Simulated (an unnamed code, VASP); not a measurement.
# Na3LiP2O7 at 2 levels of theory: results, times and hardware

The system is a periodic cell of composition Na3LiP2O7. A run at the r²SCAN level (26 atoms, 5×5×2 k mesh) took 3.3 min in the unnamed code, on 1 thread of an Arm Neoverse V1.

Cell: 26 atoms, space group C222_1, edges of 5.393, 5.393 and 12.421 Å, angles of 90°, 90° and 117.9°, 12.28 Å³ per atom. Single points with forces, stress, populations and field gradients, computed with the unnamed code. Settings: a 5×5×2 k mesh; no spin polarisation. Each one ran with 1 thread of an Arm Neoverse V1.

| Method | Basis | Gap (eV) | Pressure (GPa) | Largest force (eV/Å) | Wall time |
| --- | --- | --- | --- | --- | --- |
| PBE | PAW, 420 eV | 4.89 | 0.4 | 0.104 | 1.8 min |
| r²SCAN | PAW, 500 eV | 5.55 | −4.2 | 0.595 | 3.3 min |

No cost ratio is given, since the runs differ in settings.

The cell is the same as above. Single point with forces, stress and field gradients, run with VASP 6.6.1. Settings: plane waves to 720 eV with PAW (Li_sv, Na_pv, O, P); a 5×5×2 k mesh; no spin polarisation. r²SCAN result: gap 5.58 eV, pressure −5.1 GPa, largest force 0.709 eV/Å.

The forces show that the atoms are well away from equilibrium.

The r²SCAN (unnamed code) run was launched with `dft run input.yaml --threads 1 --pin off --max-ram 2560MiB --backend cpu --events-out ev --progress --plain --runs-dir out`.

Times are wall-clock times, each measured once on a host shared with other jobs, which makes it rough. The times of the unnamed code are those of a development build of December 2026. Gaps are read on the k mesh, which can miss the band edges. Results belong to these settings; their convergence is not shown here.
